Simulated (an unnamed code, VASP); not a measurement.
# Timings for Ru: PBEsol, HSE06 and more

The system is a crystal of composition Ru. A run at the HSE06 level (1 atom, 8×8×8 k mesh) needed 6.3 s in the unnamed code, on 4 threads of an AMD EPYC 7R43 (Zen 3).

Cell: 1 atom, space group Im-3m, edges of 2.614 Å, angles of 109.5°, 13.75 Å³ per atom. Single points with forces and stress, run with the unnamed code. Settings: no spin polarisation.

| Method | Basis | k mesh | Gap (eV) | Pressure (GPa) | Wall time | Hardware | Notes |
| --- | --- | --- | --- | --- | --- | --- | --- |
| PBEsol | PAW, 420 eV | 20×20×20 | none | 0.0 | 5.1 s | 1 thread, Intel Xeon at 2.7 GHz | also bands on a path and fields on a grid |
| r²SCAN | PAW, 500 eV | 20×20×20 | none | 4.1 | 9.1 s | 2 threads, Intel Xeon at 2.5 GHz (Skylake/Cascade Lake) |  |
| HSE06 | PAW, 420 eV | 8×8×8 | none | −3.2 | 6.3 s | 4 threads, AMD EPYC 7R43 (Zen 3) |  |

No ratio to PBEsol is drawn for r²SCAN or HSE06, since the runs differ in hardware and settings.

Starting cell: 3 atoms, space group P6/mmm, edges of 4.247, 4.247 and 2.603 Å, angles of 90°, 90° and 120°, 13.55 Å³ per atom. Relaxations of cell and atoms, run with VASP 6.6.1. Settings: plane waves to 600 eV with PAW (Ru_pv); a 9×9×12 k mesh; no spin polarisation. Hardware for each run: 1 MPI rank on an Intel Xeon 6975P-C (Granite Rapids).

| Method | Relaxed volume (Å³/atom) | Gap (eV) |
| --- | --- | --- |
| revPBE | 14.27 | none |
| r²SCAN | 13.89 | none |

The cell relaxes to 13.89 Å³ per atom with r²SCAN, against 14.27 with revPBE.

The HSE06 run was launched with `dft run input.yaml --threads 4 --pin off --max-ram 10240MiB --backend cpu --events-out ev --progress --plain --runs-dir out`.

Times are wall-clock times, each measured once on a shared host, where other jobs can slow it. The unnamed code was a development build of December 2026, and later builds may differ in speed. The results hold for the settings shown, and need not be converged.
